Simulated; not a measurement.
# Timings for C4H6GeOSe: r²SCAN, CCSD(T) and more

C4H6GeOSe (SMILES Oc1[se]cc[c]1[GeH3]) has 13 atoms, and is taken here as neutral and with spin multiplicity 1. A run at the CCSD(T)/def2-SVP level (164 basis functions) finished in 3.8 min, on 2 threads of an AMD EPYC (Zen 3). Every run below took under five minutes.

Neighbour distances include: C–Se 1.88 to 1.90 Å, Ge–C 1.95 Å, C–O 1.35 Å, C–C 1.36 to 1.44 Å. Single points, run with an electronic-structure code. Each one ran with 2 threads of an AMD EPYC (Zen 3).
- MP2 (def2-TZVPP, 335 functions; 23 frozen orbitals): 60 s; energy −4706.48919 hartree, correlation energy −1.40950 hartree
- CCSD(T) (def2-SVP, 164 functions; 23 frozen orbitals): 3.8 min; energy −4705.50756 hartree, correlation energy −1.25363 hartree

No ratio is drawn from the two times, since the runs differ in settings.

Another geometry was used too. Neighbour distances include: C–Se 1.87 to 1.88 Å, Ge–C 1.94 Å, C–O 1.35 Å, C–C 1.35 to 1.42 Å. Single point, computed with an electronic-structure code. Settings: def2-SVP (164 functions); no search from other starts. r²SCAN-D4 took 8.1 s on 2 threads of an AMD EPYC (Zen 3). Result: energy −4708.91881 hartree, HOMO–LUMO gap 4.26 eV.

The CCSD(T)/def2-SVP run was launched with `dft run input.yaml --threads 2 --pin off --max-ram 5220MiB --events-out events.jsonl --progress --plain --runs-dir runs`.

Each time is the wall time of a single run on a host shared with other jobs, which makes it rough. The program was a development build of December 2026, and later builds may differ in speed. Unless noted, its times include a search for a lower state from other starts. Results belong to these settings; their convergence is not shown here.
